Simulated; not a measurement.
What r²SCAN and CCSD(T) cost for C3H8BrClSi

C3H8BrClSi (SMILES CCC[SiH](Cl)Br) has 14 atoms, and is taken here as neutral and with spin multiplicity 1. A run at the CCSD(T)/def2-SVP level (150 basis functions) took 41 s, on 4 threads of an Arm Neoverse V1. Every run below took under a minute.

Neighbour distances include: Si–Br 2.23 Å, Si–Cl 2.07 Å, Si–C 1.87 Å, C–C 1.53 Å. Single points, run with an electronic-structure code. Each run used 4 threads of an Arm Neoverse V1.

Method   Basis                       Energy (hartree)  Correlation energy (hartree)  Wall time  Notes
MP2      def2-TZVPP (337 functions)  −3440.41014       −1.11190                      12 s       22 frozen orbitals
CCSD(T)  def2-SVP (150 functions)    −3439.57276       −0.98126                      41 s       22 frozen orbitals

No cost ratio is given, since the runs differ in settings.

Another geometry was used too. Neighbour distances include: Si–Br 2.22 Å, Si–Cl 2.02 Å, Si–C 1.90 Å, C–C 1.52 to 1.53 Å. Single point, computed with an electronic-structure code. Settings: def2-SVP (150 functions); no search from other starts. r²SCAN-D4 took 2.6 s on 4 threads of an Arm Neoverse V1. Result: energy −3442.32407 hartree.

The CCSD(T)/def2-SVP run was launched with:
    dft run input.yaml --threads 4 --pin off --max-ram 7830MiB --events-out events.jsonl --progress --plain --runs-dir runs

Times are wall-clock times, each measured once on a host shared with other jobs, which makes it rough. The program was a development build of December 2026, and later builds may differ in speed. Unless noted, its times include a search for a lower state from other starts. The results hold for the settings shown, and need not be converged.
